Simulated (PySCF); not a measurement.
What r²SCAN and CAM-B3LYP cost for YbN4H12

YbN4H12 has 17 atoms, and is taken here with a charge of +3 and with spin multiplicity 1. A run at the CAM-B3LYP level (149 basis functions) needed 6.6 s in PySCF, on 4 threads of an AMD EPYC 9R45 (Zen 5), building on an earlier run. Every run below took under ten seconds.

Neighbour distances: Yb–N 2.39 Å, N–H 1.04 Å. Single points with forces, run with PySCF 2.14.0. Settings: Yb lcecp-1-SVP with ECP59, N def2-SVP, H def2-SVP (149 functions); density fitting; 13 f electrons in the core, outside the multiplicity; started from an earlier run. Hardware for each run: 4 threads of an AMD EPYC 9R45 (Zen 5).

Method     Energy (hartree)  HOMO–LUMO gap (eV)  Wall time
M06-L      −264.55782        7.65                8.5 s
r²SCAN     −264.45358        7.49                8.2 s
CAM-B3LYP  −264.42827        11.97               6.6 s
TPSSh      −264.56966        8.15                8.5 s

No ratio to M06-L is drawn for CAM-B3LYP or TPSSh, because of a start from an earlier run.

The CAM-B3LYP run was launched with:
    OMP_NUM_THREADS=4 python run.py

Each time is the wall time of a single run on a shared host, where other jobs can slow it. The results hold for the settings shown, and need not be converged.
